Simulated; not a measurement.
# Timings for GeH4Cl2: LDA and PBE0

GeH4Cl2 has 7 atoms, and is taken here as neutral and with spin multiplicity 1. A geometry optimisation at the PBE0-D4/def2-SVP level (88 basis functions) needed 28 s, on 2 threads of an Arm Neoverse V2. Every run below took under a minute.

Neighbour distances at the start: Ge–Cl 2.16 Å, Ge–H 1.53 to 1.55 Å, Cl–H 1.33 Å. No bond of normal length joins GeH3Cl and HCl, which come within 1.86 Å. Geometry optimisation, computed with an electronic-structure code. Settings: def2-SVP (88 functions). PBE0-D4 took 28 s on 2 threads of an Arm Neoverse V2. Result: energy −2998.72441 hartree, dipole 2.30 D.

Neighbour distances at the start: Ge–Cl 2.15 Å, Ge–H 1.54 to 1.55 Å, Cl–H 1.34 Å. No bond of normal length joins GeH3Cl and HCl, which come within 1.86 Å. Geometry optimisation, computed with an electronic-structure code. Settings: def2-SVP (88 functions). LDA took 14 s on 2 threads of an Arm Neoverse V2. Result: energy −2993.08959 hartree, dipole 1.25 D.

The PBE0-D4 run was launched with `dft run input.yaml --threads 2 --pin off --max-ram 3072MiB --backend cpu --events-out ev --progress --plain --runs-dir out`.

Each time is the wall time of a single run on a shared host, where other jobs can slow it. The program was a development build of December 2026, and later builds may differ in speed. Unless noted, its times include a search for a lower state from other starts. Results belong to these settings; their convergence is not shown here.
